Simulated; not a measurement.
What PBE and r²SCAN cost for W5C

The system is a crystal of composition W5C. A run at the r²SCAN level (6 atoms, 14×14×14 k mesh) took 1.9 min, on 1 thread of an Arm Neoverse V2. Every run below took under five minutes.

Cell: 6 atoms, space group I4/mmm, edges of 9.104 Å, angles of 160.1°, 160.1° and 28.2°, 14.52 Å³ per atom. Single points with forces and stress, run with an electronic-structure code. Settings: a 14×14×14 k mesh; no spin polarisation. Hardware for each run: 1 thread of an Arm Neoverse V2.

Method  Basis        Gap (eV)  Pressure (GPa)  Largest force (eV/Å)  Wall time  Notes
PBE     PAW, 420 eV  none      0.0             0.005                 3.9 min    also bands on a path, DOS, Bader charges, populations and fields on a grid
r²SCAN  PAW, 500 eV  none      −4.4            0.111                 1.9 min

No cost ratio is given, since the runs differ in settings.

The r²SCAN run was launched with:
    dft run input.yaml --threads 1 --pin off --max-ram 2560MiB --backend cpu --events-out ev --progress --plain --runs-dir out

Times are wall-clock times, each measured once on a shared host, where other jobs can slow it. The program was a development build of December 2026, and later builds may differ in speed. The results hold for the settings shown, and need not be converged.
